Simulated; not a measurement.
# CHGeSi at 13 levels of theory: results, times and hardware

CHGeSi has 4 atoms, and is taken here with a charge of +1 and with spin multiplicity 5, which need not be its ground state. A run at the CCSDT(Q)/cc-pVDZ level (64 basis functions) finished in 1.8 min, on 1 thread of an Arm Neoverse V1. Every run below took under five minutes.

Neighbour distances: Ge–Si 2.33 Å, Ge–C 2.08 Å, Si–C 1.78 Å, Si–H 1.50 Å. Single points, run with an electronic-structure code. Hardware for each run: 1 thread of an Arm Neoverse V1.

| Method | Basis | Energy (hartree) | Correlation energy (hartree) | Wall time | Notes |
| --- | --- | --- | --- | --- | --- |
| PBE | cc-pVDZ (64 functions) | −2404.08949 | – | 17 s | unrestricted |
| B97M-V | cc-pVDZ (64 functions) | −2404.13463 | – | 54 s | unrestricted |
| r²SCAN | cc-pVDZ (64 functions) | −2404.54036 | – | 46 s | unrestricted; also forces |
| HF | cc-pVDZ (64 functions) | −2402.22163 | – | 4.3 s | unrestricted |
| B3LYP | cc-pVDZ (64 functions) | −2404.65808 | – | 5.5 s | unrestricted |
| r²SCANh | cc-pVDZ (64 functions) | −2404.52888 | – | 17 s | unrestricted |
| ωB97M-V | cc-pVDZ (64 functions) | −2404.44792 | – | 28 s | unrestricted; also forces |
| B2PLYP | cc-pVDZ (64 functions) | −2404.01281 | – | 9.0 s | 20 frozen orbitals; unrestricted |
| MP2 | def2-SVP (69 functions) | −2402.05706 | −0.19666 | 16 s | 20 frozen orbitals; unrestricted |
| RPA@PBE | cc-pVDZ (64 functions) | −2402.59615 | −0.42037 | 21 s | 20 frozen orbitals; unrestricted |
| CCSD(T) | cc-pVDZ (64 functions) | −2402.49511 | −0.27348 | 44 s | 15 frozen orbitals; unrestricted |
| CCSDT | STO-3G (33 functions) | −2392.31211 | −0.13377 | 44 s | no frozen orbitals; restricted open-shell; scalar-relativistic |
| CCSDT(Q) | cc-pVDZ (64 functions) | −2402.48047 | −0.25884 | 1.8 min | 20 frozen orbitals; unrestricted |

No ratio to PBE/cc-pVDZ is drawn for the higher levels, because of different settings or searches for a lower state. The T1 diagnostic reaches 0.050, so coupled cluster is less dependable here than usual.

The CCSDT(Q)/cc-pVDZ run was launched with `dft run in.yaml --threads 1 --pin off --events-out ev --progress --plain --max-ram 2393MiB`.

Each time is the wall time of a single run on a shared host, where other jobs can slow it. The program was a development build of December 2026, and later builds may differ in speed. Unless noted, its times include a search for a lower state from other starts. The results hold for the settings shown, and need not be converged.
